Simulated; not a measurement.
# Timings for C3H12Si2: r²SCAN, CCSD(T) and more

C3H12Si2 (SMILES CC(C)([SiH3])[SiH3]) has 17 atoms, and is taken here as neutral and with spin multiplicity 1. A run at the CCSD(T)/def2-SVP level (138 basis functions) needed 20 s, on 2 threads of an Intel Xeon Platinum 8259CL (Cascade Lake). Every run below took under a minute.

Neighbour distances: Si–C 1.91 Å, C–C 1.55 Å, Si–H 1.49 to 1.50 Å, C–H 1.10 Å. Single points, computed with an electronic-structure code. Each one ran with 2 threads of an Intel Xeon Platinum 8259CL (Cascade Lake).

| Method | Basis | Energy (hartree) | Correlation energy (hartree) | Wall time | Notes |
| --- | --- | --- | --- | --- | --- |
| MP2 | def2-TZVPP (345 functions) | −699.30917 | −0.79854 | 15 s | 13 frozen orbitals |
| CCSD(T) | def2-SVP (138 functions) | −698.93427 | −0.75519 | 20 s | 13 frozen orbitals |

No cost ratio is given, since the runs differ in settings.

Another geometry was used too. Neighbour distances: Si–C 1.91 Å, C–C 1.53 Å, Si–H 1.46 to 1.47 Å, C–H 1.09 Å. Single point, run with an electronic-structure code. Settings: def2-SVP (138 functions); no search from other starts. r²SCAN-D4 took 2.9 s on 2 threads of an Intel Xeon Platinum 8259CL (Cascade Lake). Result: energy −700.11059 hartree, HOMO–LUMO gap 7.01 eV.

The CCSD(T)/def2-SVP run was launched with `dft run input.yaml --threads 2 --pin off --max-ram 5220MiB --events-out events.jsonl --progress --plain --runs-dir runs`.

Times are wall-clock times, each measured once on a shared host, where other jobs can slow it. The times of the program are those of a development build of December 2026. Unless noted, its times include a search for a lower state from other starts. The results hold for the settings shown, and need not be converged.
